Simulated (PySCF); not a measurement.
# The cost of calculations on C5H7BNO2

C5H7BNO2 (SMILES OB(O)c1cc[nH+]cc1) has 16 atoms, and is taken here with a charge of +1 and with spin multiplicity 1. A TDDFT calculation at the PBE0/def2-SVPD level (242 basis functions) took 42 s in PySCF, on 1 thread of an Arm Neoverse V2. Every run below took under a minute.

Neighbour distances include: B–O 1.34 Å, C–N 1.34 Å, C–C 1.38 to 1.40 Å, B–C 1.61 Å. TDDFT calculations with polarisability, run with PySCF 2.14.0 (with in-house routines). Settings: density fitting. Each one ran with 1 thread of an Arm Neoverse V2.

| Method | Basis | Lowest singlet excitation (eV) | HOMO–LUMO gap (eV) | Wall time | Notes |
| --- | --- | --- | --- | --- | --- |
| PBE0 | def2-SVPD (242 functions) | 5.36 | 6.14 | 42 s | 6 singlets and 2 triplets; also fields on a grid |
| ωB97X | MINI (52 functions) | 5.39 | 9.58 | 5.3 s | 6 singlets and 2 triplets |

No cost ratio is given, since the runs differ in settings.

Times are wall-clock times, each measured once on a shared host, where other jobs can slow it. Results belong to these settings; their convergence is not shown here.
